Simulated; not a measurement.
# How long does r²SCAN take for CrNi15Al4?

The system is a crystal of composition CrNi15Al4. A run at the r²SCAN level (20 atoms, 10×10×2 k mesh) finished in 15 min, on 4 threads of an Arm Neoverse N1.

Cell: 20 atoms, space group P4/mmm, edges of 3.520, 3.520 and 17.636 Å, angles of 90°, 10.92 Å³ per atom. Single points with forces, stress and populations, run with an electronic-structure code. Settings: spin-polarised.

| Method | Basis | k mesh | Gap (eV) | Pressure (GPa) | Largest force (eV/Å) | Net moment (μB) | Wall time | Hardware | Notes |
| --- | --- | --- | --- | --- | --- | --- | --- | --- | --- |
| PBE | PAW, 420 eV | 6×6×1 | none | 6.3 | 0.298 | 1.09 | 56 s | 4 threads, Intel Xeon Platinum 8175M (Skylake) |  |
| r²SCAN | PAW, 500 eV | 10×10×2 | none | 0.3 | 0.032 | 1.60 | 15 min | 4 threads, Arm Neoverse N1 | also Bader charges and fields on a grid |

No ratio is drawn from the two times, since the runs differ in hardware and settings.

The r²SCAN run was launched with `dft run input.yaml --threads 4 --pin off --max-ram 8192MiB --backend cpu --events-out ev --progress --plain --runs-dir out`.

Each time is the wall time of a single run on a host shared with other jobs, which makes it rough. The program was a development build of December 2026, and later builds may differ in speed. With spin, its times can include a search for a lower state. The results hold for the settings shown, and need not be converged.
